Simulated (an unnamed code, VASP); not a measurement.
# What PBE and r²SCAN cost for Ba2Cd2As3

The system is a crystal of composition Ba2Cd2As3. A run at the r²SCAN level (14 atoms, 4×4×4 k mesh) finished in 44 min in VASP, with 1 MPI rank on an Intel Xeon.

Starting cell: 14 atoms, space group C2/m, edges of 8.890, 8.890 and 12.725 Å, angles of 125.2°, 125.2° and 29.6°, 28.50 Å³ per atom. Relaxation of cell and atoms, computed with the unnamed code. Settings: plane waves to 420 eV with PAW; an 8×8×4 k mesh; no spin polarisation; PBE. Result: relaxed volume 29.58 Å³/atom, gap 0.06 eV.

Another cell: 14 atoms, space group C2/m, edges of 4.515, 8.826 and 10.434 Å, angles of 98.5°, 77.5° and 104.8°, 27.90 Å³ per atom. Single point with forces and stress, run with VASP 6.6.1. Settings: plane waves to 550 eV with PAW (As, Ba_sv, Cd); a 4×4×4 k mesh; no spin polarisation. r²SCAN took 44 min with 1 MPI rank on an Intel Xeon. Result: gap 0.30 eV, pressure 2.9 GPa, largest force 0.092 eV/Å.

The time of r²SCAN includes a first step with PBE, which took 16 min.

Each step of the r²SCAN run was launched with `mpirun -np 1 vasp_std > vasp.out`.

Each time is the wall time of a single run on a shared host, where other jobs can slow it. Gaps are read on the k mesh, which can miss the band edges. The results hold for the settings shown, and need not be converged.
